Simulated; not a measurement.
CH2AlClN2: results and run times by method

CH2AlClN2 has 7 atoms, and is taken here as neutral and with spin multiplicity 1. A run at the CCSD(T)/def2-TZVPP level (205 basis functions) finished in 44 s, on 2 threads of an Intel Xeon Platinum 8581C (Emerald Rapids). Every run below took under a minute.

Neighbour distances include: Al–Cl 2.07 Å, Al–N 1.80 to 1.83 Å, Al–C 2.10 Å, C–N 1.29 to 1.40 Å. Single points, run with an electronic-structure code. Hardware for each run: 2 threads of an Intel Xeon Platinum 8581C (Emerald Rapids).

Method        Basis                       Energy (hartree)  Correlation energy (hartree)  HOMO–LUMO gap (eV)  Dipole (D)  Wall time  Notes
BLYP-D4       def2-TZVPP (205 functions)  −851.57870        –                             3.72                –           1.8 s
revPBE-D4     def2-TZVPP (205 functions)  −851.44135        –                             3.80                –           1.5 s
B97M-V        def2-TZVPP (205 functions)  −851.41147        –                             4.23                –           5.5 s
r²SCAN-D4     def2-TZVPP (205 functions)  −851.47063        –                             4.27                2.86        3.1 s      also forces
CAM-B3LYP-D4  def2-TZVPP (205 functions)  −851.55947        –                             8.18                –           3.3 s
HSE06-D4      def2-TZVPP (205 functions)  −851.15130        –                             5.07                –           2.8 s
PBE0-D4       def2-TZVPP (205 functions)  −851.17235        –                             5.85                –           2.4 s
B2PLYP        def2-TZVPP (205 functions)  −851.24601        –                             –                   –           4.2 s      13 frozen orbitals
MP2           def2-QZVPP (371 functions)  −850.41090        −0.87420                      –                   –           17 s       13 frozen orbitals
RPA@PBE       def2-TZVPP (205 functions)  −850.73363        −1.28312                      –                   –           3.7 s      13 frozen orbitals
CCSD(T)       def2-TZVPP (205 functions)  −850.38437        −0.87431                      –                   –           44 s       13 frozen orbitals

At the same numerical settings on the same kind of machine, B2PLYP/def2-TZVPP took about 2.4 times as long as BLYP-D4/def2-TZVPP, RPA@PBE/def2-TZVPP about 2.1 times and CCSD(T)/def2-TZVPP about 25 times. No ratio to BLYP-D4/def2-TZVPP is drawn for r²SCAN-D4/def2-TZVPP or MP2/def2-QZVPP, since the runs differ in settings.

The CCSD(T)/def2-TZVPP run was launched with:
    dft run in.yaml --threads 2 --pin off --events-out ev --progress --plain --max-ram 4352MiB

Each time is the wall time of a single run on a shared host, where other jobs can slow it. The times of the program are those of a development build of December 2026. Unless noted, its times include a search for a lower state from other starts. The results hold for the settings shown, and need not be converged.
